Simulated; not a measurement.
# Timings for Si2H8OF2: PBE, CCSD(T) and more

Si2H8OF2 has 13 atoms, and is taken here as neutral and with spin multiplicity 1. A run at the CCSD(T)/def2-TZVPP level (289 basis functions) needed 2.9 min, on 8 threads of an Arm Neoverse V2.

Neighbour distances: Si–O 1.63 to 1.64 Å, Si–H 1.47 to 1.51 Å, F–H 0.93 to 0.94 Å. No bond of normal length joins Si2H6O, HF and HF, which come within 1.60 Å. The geometry need not be a minimum. Single points, run with an electronic-structure code. Each one ran with 8 threads of an Arm Neoverse V2.

| Method | Basis | Energy (hartree) | Correlation energy (hartree) | HOMO–LUMO gap (eV) | Wall time | Notes |
| --- | --- | --- | --- | --- | --- | --- |
| LDA | def2-TZVPP (289 functions) | −854.72324 | – | – | 0.80 s |  |
| PBE-D4 | def2-TZVPP (289 functions) | −858.34837 | – | – | 1.2 s |  |
| B97M-V | def2-TZVPP (289 functions) | −858.68511 | – | – | 4.6 s |  |
| r²SCAN-D4 | def2-TZVPP (289 functions) | −858.75702 | – | – | 2.5 s |  |
| HF | STO-3G (41 functions) | −845.71094 | – | – | 0.10 s |  |
| B3LYP-D4 | def2-TZVPP (289 functions) | −859.00344 | – | – | 1.6 s |  |
| PBE0-D4 | def2-TZVPP (289 functions) | −858.41310 | – | 8.70 | 1.9 s |  |
| ωB97M-V | def2-TZVPP (289 functions) | −858.79584 | – | – | 4.9 s |  |
| B2PLYP | def2-TZVPP (289 functions) | −858.53678 | – | – | 3.3 s | 13 frozen orbitals |
| MP2 | def2-QZVPP (551 functions) | −857.66499 | −1.13091 | – | 14 s | 13 frozen orbitals |
| RPA@PBE | def2-TZVPP (289 functions) | −858.12958 | −1.69970 | – | 3.5 s | 13 frozen orbitals |
| CCSD(T) | def2-TZVPP (289 functions) | −857.61940 | −1.11755 | – | 2.9 min | 13 frozen orbitals |

With matching settings and hardware, B2PLYP/def2-TZVPP took about 2.7 times as long as PBE-D4/def2-TZVPP, RPA@PBE/def2-TZVPP about 2.9 times and CCSD(T)/def2-TZVPP about 150 times. No ratio to PBE-D4/def2-TZVPP is drawn for MP2/def2-QZVPP, since the runs differ in settings.

The CCSD(T)/def2-TZVPP run was launched with `dft run in.yaml --threads 8 --pin off --events-out ev --progress --plain --max-ram 19148MiB`.

Times are wall-clock times, each measured once on a host shared with other jobs, which makes it rough. The program was a development build of December 2026, and later builds may differ in speed. Unless noted, its times include a search for a lower state from other starts. The results hold for the settings shown, and need not be converged.
